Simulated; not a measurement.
# SiAsH3O at 12 levels of theory: results, times and hardware

SiAsH3O (SMILES O1[SiH2][AsH]1) has 6 atoms, and is taken here as neutral and with spin multiplicity 1. A run at the CCSD(T)/def2-TZVPP level (163 basis functions) finished in 36 s, on 2 threads of an Arm Neoverse V1. Every run below took under a minute.

Neighbour distances include: Si–As 2.27 Å, As–O 1.90 Å, Si–O 1.65 Å, As–H 1.54 Å. Single points, computed with an electronic-structure code. Hardware for each run: 2 threads of an Arm Neoverse V1.

| Method | Basis | Energy (hartree) | Correlation energy (hartree) | HOMO–LUMO gap (eV) | Dipole (D) | Wall time | Notes |
| --- | --- | --- | --- | --- | --- | --- | --- |
| LDA | def2-TZVPP (163 functions) | −2597.44942 | – | 3.88 | – | 1.0 s |  |
| BLYP-D4 | def2-TZVPP (163 functions) | −2602.49196 | – | 3.89 | – | 1.8 s |  |
| B97M-V | def2-TZVPP (163 functions) | −2601.93601 | – | 4.42 | – | 8.5 s |  |
| r²SCAN-D4 | def2-TZVPP (163 functions) | −2602.37512 | – | 4.35 | 1.66 | 4.1 s | also forces |
| CAM-B3LYP-D4 | def2-TZVPP (163 functions) | −2602.55018 | – | 8.18 | – | 3.0 s |  |
| HSE06-D4 | def2-TZVPP (163 functions) | −2601.96391 | – | 5.12 | – | 2.9 s |  |
| PBE0-D4 | def2-TZVPP (163 functions) | −2601.97220 | – | 5.89 | – | 2.4 s |  |
| B2PLYP | def2-TZVPP (163 functions) | −2601.90376 | – | – | – | 4.5 s | 15 frozen orbitals |
| MP2 | def2-QZVPP (306 functions) | −2600.77934 | −0.93567 | – | – | 14 s | 15 frozen orbitals |
| RPA@PBE | def2-TZVPP (163 functions) | −2600.72825 | −0.99945 | – | – | 3.6 s | 15 frozen orbitals |
| CCSD(T) | def2-TZVPP (163 functions) | −2600.45486 | −0.66955 | – | – | 36 s | 15 frozen orbitals |
| CCSDT | 6-31G (55 functions) | −2599.52641 | −0.27524 | – | – | 14 s | 20 frozen orbitals; no search from other starts |

With matching settings and hardware, B2PLYP/def2-TZVPP took about 4.5 times as long as LDA/def2-TZVPP, RPA@PBE/def2-TZVPP about 3.6 times and CCSD(T)/def2-TZVPP about 36 times. No ratio to LDA/def2-TZVPP is drawn for r²SCAN-D4/def2-TZVPP, MP2/def2-QZVPP or CCSDT/6-31G, since the runs differ in settings.

The CCSD(T)/def2-TZVPP run was launched with `dft run in.yaml --threads 2 --pin off --events-out ev --progress --plain --max-ram 4352MiB`.

Each time is the wall time of a single run on a shared host, where other jobs can slow it. The times of the program are those of a development build of December 2026. Unless noted, its times include a search for a lower state from other starts. The results hold for the settings shown, and need not be converged.
